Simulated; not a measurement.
# What HF and r²SCAN cost for AlSiN2H

AlSiN2H (SMILES N#[Si][N-][AlH+]) has 5 atoms, and is taken here as neutral and with spin multiplicity 1. A run at the r²SCAN-D4/def2-SVP level (69 basis functions) needed 3.3 s, on 1 thread of an AMD EPYC (Zen 3). Every run below took under ten seconds.

Neighbour distances: Si–N 1.56 to 1.68 Å, Al–N 1.71 Å, Al–H 1.57 Å. Single points, computed with an electronic-structure code. Hardware for each run: 1 thread of an AMD EPYC (Zen 3).

| Method | Basis | Energy (hartree) | Wall time | Notes |
| --- | --- | --- | --- | --- |
| r²SCAN-D4 | def2-SVP (69 functions) | −641.53618 | 3.3 s | no search from other starts |
| HF | STO-3G (29 functions) | −632.41752 | 0.56 s |  |

No ratio is drawn from the two times, since the runs differ in settings.

The r²SCAN-D4/def2-SVP run was launched with `dft run input.yaml --threads 1 --pin off --max-ram 2610MiB --events-out events.jsonl --progress --plain --runs-dir runs`.

Times are wall-clock times, each measured once on a host shared with other jobs, which makes it rough. The program was a development build of December 2026, and later builds may differ in speed. Unless noted, its times include a search for a lower state from other starts. The results hold for the settings shown, and need not be converged.
